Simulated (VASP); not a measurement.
# Timings for Mg8Si4CO18: PBE, r²SCAN and more

The system is a slab of composition Mg8Si4CO18. A run at the r²SCAN level (31 atoms, 4×3×1 k mesh) needed 72 min in VASP, with 1 MPI rank on an AMD EPYC (Zen 5).

Cell: 31 atoms, edges of 4.756, 5.980 and 26.648 Å, angles of 90°. Single points with forces and stress, run with VASP 6.6.1. Settings: a 4×3×1 k mesh; no spin polarisation.

| Method | Basis | Gap (eV) | Largest force (eV/Å) | Wall time | Hardware |
| --- | --- | --- | --- | --- | --- |
| LDA | PAW (C, Mg, O, Si), 520 eV | 1.96 | 3.849 | 15 min | 1 MPI rank, Intel Xeon Platinum 8488C (Sapphire Rapids) |
| PBE-D4 | PAW (C, Mg, O, Si), 520 eV | 1.84 | 3.484 | 20 min | 1 MPI rank, Intel Xeon |
| r²SCAN | PAW (C, Mg, O, Si), 580 eV | 2.44 | 3.785 | 72 min | 1 MPI rank, AMD EPYC (Zen 5) |

No ratio to PBE-D4 is drawn for r²SCAN, since the runs differ in hardware and settings. The forces show that the atoms are well away from equilibrium. The time of r²SCAN includes a first step with PBE, which took 18 min.

Each step of the r²SCAN run was launched with `mpirun -np 1 vasp_std > vasp.out`.

Times are wall-clock times, each measured once on a shared host, where other jobs can slow it. Gaps lie between the cell's highest filled and lowest empty level on the k mesh. Results belong to these settings; their convergence is not shown here.
